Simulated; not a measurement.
How long does CCSD(T) take for CH7BGeN2?

CH7BGeN2 (SMILES BNC=[N][GeH3]) has 12 atoms, and is taken here as neutral and with spin multiplicity 1. A run at the CCSD(T)/def2-TZVPP level (270 basis functions) took 9.4 min, on 4 threads of an Intel Xeon Platinum 8488C (Sapphire Rapids). Every run below took under ten minutes.

Neighbour distances include: Ge–N 1.84 Å, C–N 1.26 to 1.40 Å, B–N 1.41 Å, Ge–H 1.54 to 1.55 Å. Single points, run with an electronic-structure code. Each one ran with 4 threads of an Intel Xeon Platinum 8488C (Sapphire Rapids).

Method      Basis                       Energy (hartree)  Correlation energy (hartree)  HOMO–LUMO gap (eV)  Dipole (D)  Wall time  Notes
LDA         def2-TZVPP (270 functions)  −2249.01828       –                             3.71                –           8.0 s
BLYP-D4     def2-TZVPP (270 functions)  −2253.75896       –                             3.87                –           9.0 s
B97M-V      def2-TZVPP (270 functions)  −2253.36134       –                             4.53                –           25 s
r²SCAN-D4   def2-TZVPP (270 functions)  −2253.64125       –                             4.37                2.55        15 s       also forces
HSE06-D4    def2-TZVPP (270 functions)  −2253.27182       –                             5.42                –           14 s
PBE0-D4     def2-TZVPP (270 functions)  −2253.28191       –                             6.20                –           13 s
r²SCAN0-D4  def2-TZVPP (270 functions)  −2253.60134       –                             6.56                –           17 s
B2PLYP      def2-TZVPP (270 functions)  −2253.23633       –                             –                   –           26 s       13 frozen orbitals
MP2         def2-QZVPP (527 functions)  −2252.27000       −1.23783                      –                   –           1.8 min    13 frozen orbitals
RPA@PBE     def2-TZVPP (270 functions)  −2252.42777       −1.51969                      –                   –           25 s       13 frozen orbitals
CCSD(T)     def2-TZVPP (270 functions)  −2251.98680       −1.00519                      –                   –           9.4 min    13 frozen orbitals

No ratio to LDA/def2-TZVPP is drawn for the higher levels, because of different settings or possibly different loads on the hosts.

Times are wall-clock times, each measured once on a host shared with other jobs, which makes it rough. The program was a development build of December 2026, and later builds may differ in speed. Unless noted, its times include a search for a lower state from other starts. The results hold for the settings shown, and need not be converged.
